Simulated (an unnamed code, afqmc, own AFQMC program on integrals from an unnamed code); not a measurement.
The cost of calculations on InBr2Cl

InBr2Cl has 4 atoms, and is taken here as neutral and with spin multiplicity 3, which need not be its ground state.

Neighbour distances: In–Br 2.46 Å, In–Cl 2.33 Å. The geometry need not be a minimum. Single points, run with the unnamed code. Settings: unrestricted; core potential.

Method   Basis                       Energy (hartree)  Correlation energy (hartree)  Wall time  Hardware                                           Notes
PBE      def2-TZVP (183 functions)   −5797.73149       –                             73 s       1 thread, AMD EPYC 7R13 (Zen 3)
r²SCAN   def2-TZVP (183 functions)   −5798.69435       –                             3.1 min    1 thread, AMD EPYC 7R13 (Zen 3)
B3LYP    def2-TZVP (183 functions)   −5798.81238       –                             3.4 min    1 thread, AMD EPYC 7R13 (Zen 3)
PBE0     def2-TZVP (183 functions)   −5797.92603       –                             2.3 min    1 thread, AMD EPYC 7R13 (Zen 3)
ωB97M-V  def2-TZVP (183 functions)   −5798.29768       –                             2.8 min    1 thread, AMD EPYC 7R13 (Zen 3)
B2PLYP   def2-TZVP (183 functions)   −5797.41058       –                             3.3 min    1 thread, AMD EPYC 7R13 (Zen 3)                    42 frozen orbitals
MP2      def2-QZVPP (330 functions)  −5794.28297       −0.60276                      26 s       1 × NVIDIA H100 + 1 thread, AMD EPYC 7R13 (Zen 3)  42 frozen orbitals
CCSD(T)  def2-TZVPP (188 functions)  −5794.18660       −0.61960                      1.9 min    1 × NVIDIA H100 + 1 thread, AMD EPYC 7R13 (Zen 3)  42 frozen orbitals

No ratio to PBE/def2-TZVP is drawn for the higher levels, because of different hardware or settings or searches for a lower state.

The geometry is the same as above. Single point, computed with afqmc (an in-house AFQMC program). Settings: def2-TZVP (183 functions); unrestricted; 24 correlated electrons; integrals made beforehand. AFQMC/CISD (phaseless, with the CISD trial state; statistical error 0.74 millihartree) result: energy −5794.18739 hartree.

The AFQMC/CISD/def2-TZVP run was launched with:
    afqmc ham --method phaseless --trial cisd --walkers 400 --populations 10 --least-time 60 --time-step 0.005 --steps-per-block 50 --equilibration-blocks 28 --max-blocks 4000 --target-error 0.0003 --factor-cut 1e-05 --start spin_pure --seed 7991 --release-times 0.21,0.42,0.63,0.9 --release-step 0.03 --release-every 5 --taylor-order 6

Each time is the wall time of a single run on a host shared with other jobs, which makes it rough. Other jobs may have used the GPU too. The unnamed code was a development build of December 2026, and later builds may differ in speed. Unless noted, its times include a search for a lower state from other starts. Results belong to these settings; their convergence is not shown here.
